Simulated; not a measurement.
# What BLYP and CCSD(T) cost for C5H9CuN2O

C5H9CuN2O (SMILES Cn1ccn(C)[c+]1[Cu-][OH]) has 18 atoms, and is taken here as neutral and with spin multiplicity 1. A run at the CCSD(T)/def2-TZVPP level (438 basis functions) needed 68 s, on one NVIDIA H100 GPU and 4 threads of an AMD EPYC 7R13 (Zen 3).

Neighbour distances include: Cu–O 1.79 Å, Cu–C 1.87 Å, C–N 1.35 to 1.44 Å, C–C 1.35 Å. Single points, run with an electronic-structure code. Each one ran with one NVIDIA H100 GPU and 4 threads of an AMD EPYC 7R13 (Zen 3).

| Method | Basis | Energy (hartree) | Correlation energy (hartree) | HOMO–LUMO gap (eV) | Dipole (D) | Wall time | Notes |
| --- | --- | --- | --- | --- | --- | --- | --- |
| BLYP-D4 | def2-TZVPP (438 functions) | −2021.38529 | – | 2.91 | – | 6.5 s |  |
| revPBE-D4 | def2-TZVPP (438 functions) | −2021.22664 | – | 2.90 | – | 5.5 s |  |
| B97M-V | def2-TZVPP (438 functions) | −2021.00573 | – | 3.32 | – | 11 s |  |
| r²SCAN-D4 | def2-TZVPP (438 functions) | −2021.16499 | – | 3.25 | 8.16 | 8.5 s | also forces |
| CAM-B3LYP-D4 | def2-TZVPP (438 functions) | −2021.31712 | – | 7.84 | – | 11 s |  |
| HSE06-D4 | def2-TZVPP (438 functions) | −2020.68091 | – | 4.51 | – | 9.0 s |  |
| PBE0-D4 | def2-TZVPP (438 functions) | −2020.70526 | – | 5.29 | – | 7.0 s |  |
| B2PLYP | def2-TZVPP (438 functions) | −2020.79469 | – | – | – | 9.5 s | 17 frozen orbitals |
| MP2 | def2-QZVPP (826 functions) | −2019.62918 | −2.16666 | – | – | 17 s | 17 frozen orbitals |
| RPA@PBE | def2-TZVPP (438 functions) | −2020.26323 | −2.99231 | – | – | 8.0 s | 17 frozen orbitals |
| CCSD(T) | def2-TZVPP (438 functions) | −2019.48054 | −2.07554 | – | – | 68 s | 17 frozen orbitals |

No ratio to BLYP-D4/def2-TZVPP is drawn for the higher levels, because of different settings or a GPU on a shared host.

The CCSD(T)/def2-TZVPP run was launched with `dft run in.yaml --threads 4 --pin off --events-out ev --progress --plain --max-ram 66560MiB --backend cuda --devices 0, --max-vram 37GiB`.

Times are wall-clock times, each measured once on a shared host, where other jobs can slow it. Other jobs may have used the GPU too. The program was a development build of December 2026, and later builds may differ in speed. Unless noted, its times include a search for a lower state from other starts. Results belong to these settings; their convergence is not shown here.
